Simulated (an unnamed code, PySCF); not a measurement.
Timings for CH2AlNO2: LDA, CCSD(T) and more

CH2AlNO2 has 7 atoms, and is taken here as neutral and with spin multiplicity 1. A run at the CCSD(T)/def2-TZVPP level (194 basis functions) finished in 22 s in the unnamed code, on 2 threads of an AMD EPYC 9R45 (Zen 5).

Neighbour distances include: Al–O 1.79 Å, Al–N 1.81 Å, Al–C 2.06 Å, C–O 1.32 to 1.36 Å. Single points, run with the unnamed code. Each one ran with 2 threads of an AMD EPYC 9R45 (Zen 5).

Method     Basis                       Energy (hartree)  Correlation energy (hartree)  HOMO–LUMO gap (eV)  Dipole (D)  Wall time  Notes
LDA        def2-TZVPP (194 functions)  −484.18946        –                             3.70                –           0.55 s
revPBE-D4  def2-TZVPP (194 functions)  −486.97432        –                             3.79                –           0.85 s
B97M-V     def2-TZVPP (194 functions)  −486.97578        –                             4.34                –           2.8 s
r²SCAN-D4  def2-TZVPP (194 functions)  −486.93937        –                             4.42                1.57        1.8 s      also forces
HSE06-D4   def2-TZVPP (194 functions)  −486.69155        –                             5.27                –           1.4 s
PBE0-D4    def2-TZVPP (194 functions)  −486.70867        –                             6.04                –           1.2 s
ωB97X-V    def2-TZVPP (194 functions)  −486.96422        –                             10.38               –           2.9 s
PBE-QIDH   def2-TZVPP (194 functions)  −486.57946        –                             –                   –           2.2 s      9 frozen orbitals
MP2        def2-QZVPP (358 functions)  −486.24559        −0.95307                      –                   –           6.5 s      9 frozen orbitals
RPA@PBE    def2-TZVPP (194 functions)  −486.57235        −1.36294                      –                   –           2.8 s      9 frozen orbitals
CCSD(T)    def2-TZVPP (194 functions)  −486.20519        −0.93116                      –                   –           22 s       9 frozen orbitals

At the same numerical settings on the same kind of machine, PBE-QIDH/def2-TZVPP took about 0.80 times as long as B97M-V/def2-TZVPP, RPA@PBE/def2-TZVPP about as long and CCSD(T)/def2-TZVPP about 8.0 times. A ratio under one can come from fewer iterations or a quieter host. No ratio to B97M-V/def2-TZVPP is drawn for MP2/def2-QZVPP, since the runs differ in settings.

Another geometry was used too. Neighbour distances include: Al–O 1.79 Å, Al–N 1.80 Å, Al–C 2.07 Å, C–O 1.31 to 1.34 Å. Single points, run with PySCF 2.14.0. Each one ran with 1 thread of an Intel Xeon at 2.5 GHz (Skylake/Cascade Lake).

Method    Basis                            Energy (hartree)  Correlation energy (hartree)  HOMO–LUMO gap (eV)  Notes
G₀W₀@KT2  jun-cc-pV(D+d)Z (109 functions)  –                 –                             8.80                density fitting
CCSD(T)   DZVP (78 functions)              −485.81814        −0.70507                      –                   9 frozen orbitals

The GW gap is that between quasiparticle levels.

The CCSD(T)/def2-TZVPP run was launched with:
    dft run in.yaml --threads 2 --pin off --events-out ev --progress --plain --max-ram 4352MiB

Each time is the wall time of a single run on a host shared with other jobs, which makes it rough. The times of the unnamed code are those of a development build of December 2026. Unless noted, its times include a search for a lower state from other starts. Results belong to these settings; their convergence is not shown here.
